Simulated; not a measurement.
CH5BSi2: results and run times by method

CH5BSi2 has 9 atoms, and is taken here as neutral and with spin multiplicity 1. A run at the CCSD(T)/def2-TZVPP level (216 basis functions) needed 75 s, on 2 threads of an Arm Neoverse V2. Every run below took under five minutes.

Neighbour distances include: Si–Si 2.49 Å, Si–C 1.94 Å, B–Si 1.91 to 2.27 Å, B–C 1.53 Å. Single points, computed with an electronic-structure code. Settings: def2-TZVPP (216 functions). Each one ran with 2 threads of an Arm Neoverse V2.

Method     Energy (hartree)  Correlation energy (hartree)  HOMO–LUMO gap (eV)  Wall time  Notes
PBE-D4     −644.52099        –                             –                   3.7 s
r²SCAN-D4  −644.81088        –                             –                   6.5 s
B3LYP-D4   −644.96664        –                             –                   4.1 s
PBE0-D4    −644.58520        –                             3.08                4.5 s
ωB97M-V    −644.82643        –                             –                   15 s
CCSD(T)    −643.84923        −0.57751                      –                   75 s       12 frozen orbitals

On like hardware and at like settings, r²SCAN-D4 took about 1.8 times as long as PBE-D4, ωB97M-V about 3.9 times and CCSD(T) about 20 times.

The CCSD(T) run was launched with:
    dft run in.yaml --threads 2 --pin off --events-out ev --progress --plain --max-ram 4352MiB

Each time is the wall time of a single run on a host shared with other jobs, which makes it rough. The program was a development build of December 2026, and later builds may differ in speed. Unless noted, its times include a search for a lower state from other starts. The results hold for the settings shown, and need not be converged.
